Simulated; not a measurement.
# The cost of calculations on C2H6AlFN2

C2H6AlFN2 (SMILES [CH3][Al]([NH2])[C](=N)F) has 12 atoms, and is taken here as neutral and with spin multiplicity 1. A run at the CCSD(T)/def2-TZVPP level (281 basis functions) needed 5.0 min, on 4 threads of an Arm Neoverse V2. Every run below took under ten minutes.

Neighbour distances include: Al–N 1.76 Å, Al–C 1.94 to 1.99 Å, C–F 1.37 Å, C–N 1.25 Å. Single points, computed with an electronic-structure code. Hardware for each run: 4 threads of an Arm Neoverse V2.

| Method | Basis | Energy (hartree) | Correlation energy (hartree) | HOMO–LUMO gap (eV) | Dipole (D) | Wall time | Notes |
| --- | --- | --- | --- | --- | --- | --- | --- |
| BLYP-D4 | def2-TZVPP (281 functions) | −531.72426 | – | 4.25 | – | 2.6 s |  |
| revPBE-D4 | def2-TZVPP (281 functions) | −531.65593 | – | 4.29 | – | 2.4 s |  |
| B97M-V | def2-TZVPP (281 functions) | −531.66455 | – | 4.75 | – | 10 s |  |
| r²SCAN-D4 | def2-TZVPP (281 functions) | −531.60220 | – | 4.72 | 1.53 | 5.5 s | also forces |
| HSE06-D4 | def2-TZVPP (281 functions) | −531.32629 | – | 5.72 | – | 3.6 s |  |
| PBE0-D4 | def2-TZVPP (281 functions) | −531.34689 | – | 6.51 | – | 3.4 s |  |
| r²SCAN0-D4 | def2-TZVPP (281 functions) | −531.55688 | – | 6.82 | – | 6.0 s |  |
| B2PLYP | def2-TZVPP (281 functions) | −531.45129 | – | – | – | 6.5 s | 10 frozen orbitals |
| MP2 | def2-QZVPP (535 functions) | −530.82874 | −1.15218 | – | – | 29 s | 10 frozen orbitals |
| RPA@PBE | def2-TZVPP (281 functions) | −531.29450 | −1.70729 | – | – | 9.0 s | 10 frozen orbitals |
| CCSD(T) | def2-TZVPP (281 functions) | −530.80520 | −1.14897 | – | – | 5.0 min | 10 frozen orbitals |

On like hardware and at like settings, B2PLYP/def2-TZVPP took about 2.5 times as long as BLYP-D4/def2-TZVPP, RPA@PBE/def2-TZVPP about 3.5 times and CCSD(T)/def2-TZVPP about 120 times. No ratio to BLYP-D4/def2-TZVPP is drawn for r²SCAN-D4/def2-TZVPP or MP2/def2-QZVPP, since the runs differ in settings.

The CCSD(T)/def2-TZVPP run was launched with `dft run in.yaml --threads 4 --pin off --events-out ev --progress --plain --max-ram 10444MiB`.

Times are wall-clock times, each measured once on a shared host, where other jobs can slow it. The times of the program are those of a development build of December 2026. Unless noted, its times include a search for a lower state from other starts. The results hold for the settings shown, and need not be converged.
